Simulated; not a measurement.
# Timings for B3N4H7S: r²SCAN, CCSD(T) and more

B3N4H7S (SMILES NB1NBNB(S)N1) has 15 atoms, and is taken here as neutral and with spin multiplicity 1. A run at the CCSD(T)/def2-SVP level (151 basis functions) finished in 2.9 min, on 2 threads of an AMD EPYC (Zen 3). Every run below took under five minutes.

Neighbour distances include: B–S 1.84 Å, B–N 1.42 to 1.45 Å, S–H 1.35 Å, N–H 1.01 Å. Single points, computed with an electronic-structure code. Each one ran with 2 threads of an AMD EPYC (Zen 3).

| Method | Basis | Energy (hartree) | Correlation energy (hartree) | Wall time | Notes |
| --- | --- | --- | --- | --- | --- |
| MP2 | def2-TZVPP (357 functions) | −695.21989 | −1.28474 | 47 s | 12 frozen orbitals |
| CCSD(T) | def2-SVP (151 functions) | −694.59092 | −1.12563 | 2.9 min | 12 frozen orbitals |

No ratio is drawn from the two times, since the runs differ in settings.

Another geometry was used too. Neighbour distances include: B–S 1.83 Å, B–N 1.41 to 1.44 Å, S–H 1.33 Å, N–H 1.00 to 1.01 Å. Single point, computed with an electronic-structure code. Settings: def2-SVP (151 functions); no search from other starts. r²SCAN-D4 took 8.7 s on 2 threads of an AMD EPYC (Zen 3). Result: energy −695.76260 hartree, HOMO–LUMO gap 6.24 eV.

The CCSD(T)/def2-SVP run was launched with `dft run input.yaml --threads 2 --pin off --max-ram 5220MiB --events-out events.jsonl --progress --plain --runs-dir runs`.

Times are wall-clock times, each measured once on a shared host, where other jobs can slow it. The program was a development build of December 2026, and later builds may differ in speed. Unless noted, its times include a search for a lower state from other starts. The results hold for the settings shown, and need not be converged.
